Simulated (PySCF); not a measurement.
C6H10O2P: results and run times by method

C6H10O2P (SMILES C=CP(=O)([O-])C1CCC1) has 19 atoms, and is taken here with a charge of −1 and with spin multiplicity 1. An NMR calculation at the PBE0/pcSseg-1 level (210 basis functions) finished in 35 s in PySCF, on 1 thread of an Arm Neoverse V1.

Neighbour distances: P–O 1.51 to 1.52 Å, C–P 1.84 to 1.86 Å, C–C 1.34 to 1.54 Å, C–H 1.10 to 1.11 Å. NMR calculations, run with PySCF 2.14.0 (with in-house routines). Settings: pcSseg-1 (210 functions); density fitting. Each run used 1 thread of an Arm Neoverse V1.

Method  Mean C shielding (ppm)  Mean H shielding (ppm)  HOMO–LUMO gap (eV)  Wall time  Notes
KT2     118.5                   28.07                   3.76                60 s
PBE0    118.0                   28.01                   6.47                35 s       continuum solvent, water

No ratio is drawn from the two times, since the runs differ in settings.

Each time is the wall time of a single run on a shared host, where other jobs can slow it. Results belong to these settings; their convergence is not shown here.
